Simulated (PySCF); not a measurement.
C6H5F2N: results and run times by method

C6H5F2N (SMILES N[C]1C=C(F)C=CC1=[F+]) has 14 atoms, and is taken here with a charge of +1 and with spin multiplicity 2. A run at the ωB97X-D3(BJ)/ma-def2-TZVP level (345 basis functions) finished in 2.8 min in PySCF, on 1 thread of an Arm Neoverse N1.

Neighbour distances include: C–F 1.30 to 1.31 Å, C–N 1.32 Å, C–C 1.37 to 1.45 Å, N–H 1.02 Å. Single points, computed with PySCF 2.14.0 (with in-house routines). Settings: unrestricted; density fitting. Hardware for each run: 1 thread of an Arm Neoverse N1.

Method         Basis                            Energy (hartree)  Wall time
r²SCAN-D3(BJ)  6-311++G(2d,2p) (293 functions)  −485.71415        4.1 min
ωB97X-D3(BJ)   ma-def2-TZVP (345 functions)     −486.11925        2.8 min

No cost ratio is given, since the runs differ in settings.

Each time is the wall time of a single run on a shared host, where other jobs can slow it. Results belong to these settings; their convergence is not shown here.
